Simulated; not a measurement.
# How long does CCSD(T) take for GePHO?

GePHO (SMILES [O]=[Ge]=[PH]) has 4 atoms, and is taken here as neutral and with spin multiplicity 1. A run at the CCSD(T)/def2-TZVPP level (135 basis functions) finished in 16 s, on 1 thread of an Arm Neoverse V1.

Neighbour distances: Ge–P 2.21 Å, Ge–O 1.58 Å, P–H 1.40 Å. Single points, computed with an electronic-structure code. Each run used 1 thread of an Arm Neoverse V1.

| Method | Basis | Energy (hartree) | Wall time | Notes |
| --- | --- | --- | --- | --- |
| r²SCAN-D4 | def2-SVP (69 functions) | −2493.63648 | 1.6 s | no search from other starts |
| HF | STO-3G (33 functions) | −2462.96764 | 0.24 s |  |

No cost ratio is given, since the runs differ in settings.

Another geometry was used too. Neighbour distances: Ge–P 2.13 Å, Ge–O 1.62 Å, P–H 1.44 Å. Single point, run with an electronic-structure code. Settings: def2-TZVPP (135 functions). CCSD(T) (15 frozen orbitals) took 16 s on 1 thread of an Arm Neoverse V1. Result: energy −2492.20246 hartree, correlation energy −0.67010 hartree.

The CCSD(T)/def2-TZVPP run was launched with `dft run input.yaml --threads 1 --pin off --max-ram 2610MiB --events-out events.jsonl --progress --plain --runs-dir runs`.

Each time is the wall time of a single run on a shared host, where other jobs can slow it. The program was a development build of December 2026, and later builds may differ in speed. Unless noted, its times include a search for a lower state from other starts. Results belong to these settings; their convergence is not shown here.
